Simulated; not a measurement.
# How long does CCSD(T) take for CH4BrSiZn?

CH4BrSiZn (SMILES C[Si+]([ZnH])Br) has 8 atoms, and is taken here with a charge of +1 and with spin multiplicity 1. A run at the CCSD(T)/def2-SVP level (115 basis functions) needed 27 s, on 2 threads of an Arm Neoverse V2. Every run below took under a minute.

Neighbour distances include: Si–Br 2.17 Å, Zn–Si 2.42 Å, Si–C 1.85 Å, Zn–H 1.52 Å. Single points, computed with an electronic-structure code. Each run used 2 threads of an Arm Neoverse V2.
- MP2 (def2-TZVPP, 241 functions; 20 frozen orbitals): 11 s; energy −4680.53552 hartree, correlation energy −1.37884 hartree
- CCSD(T) (def2-SVP, 115 functions; 20 frozen orbitals): 27 s; energy −4679.29917 hartree, correlation energy −0.85135 hartree

No cost ratio is given, since the runs differ in settings.

Another geometry was used too. Neighbour distances include: Si–Br 2.23 Å, Zn–Si 2.51 Å, Si–C 1.89 Å, Zn–H 1.49 Å. Single point, run with an electronic-structure code. Settings: def2-SVP (115 functions); no search from other starts. r²SCAN-D4 took 2.9 s on 2 threads of an Arm Neoverse V2. Result: energy −4682.54494 hartree, HOMO–LUMO gap 2.83 eV.

The CCSD(T)/def2-SVP run was launched with `dft run input.yaml --threads 2 --pin off --max-ram 4350MiB --events-out events.jsonl --progress --plain --runs-dir runs`.

Each time is the wall time of a single run on a host shared with other jobs, which makes it rough. The program was a development build of December 2026, and later builds may differ in speed. Unless noted, its times include a search for a lower state from other starts. Results belong to these settings; their convergence is not shown here.
